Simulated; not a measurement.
# Timings for CH4AlOSi: PBE, CCSD(T) and more

CH4AlOSi has 8 atoms, and is taken here with a charge of +1 and with spin multiplicity 1. A run at the CCSD(T)/def2-TZVPP level (202 basis functions) needed 23 s, on 2 threads of an Intel Xeon 6975P-C (Granite Rapids).

Neighbour distances include: Al–O 1.89 Å, Si–C 1.71 Å, Al–C 1.86 Å, Al–H 1.56 Å. Single points, run with an electronic-structure code. Settings: def2-TZVPP (202 functions). Each run used 2 threads of an Intel Xeon 6975P-C (Granite Rapids).
- PBE-D4: 2.2 s; energy −647.02473 hartree
- r²SCAN-D4: 2.4 s; energy −647.32236 hartree
- B3LYP-D4: 2.2 s; energy −647.49697 hartree
- PBE0-D4: 2.7 s; energy −647.07621 hartree, HOMO–LUMO gap 4.77 eV
- ωB97M-V: 6.5 s; energy −647.36906 hartree
- CCSD(T) (12 frozen orbitals): 23 s; energy −646.34561 hartree, correlation energy −0.62233 hartree

With matching settings and hardware, r²SCAN-D4 took about 1.1 times as long as PBE-D4, ωB97M-V about 3.0 times and CCSD(T) about 10 times.

The CCSD(T) run was launched with `dft run in.yaml --threads 2 --pin off --events-out ev --progress --plain --max-ram 4352MiB`.

Each time is the wall time of a single run on a host shared with other jobs, which makes it rough. The times of the program are those of a development build of December 2026. Unless noted, its times include a search for a lower state from other starts. Results belong to these settings; their convergence is not shown here.
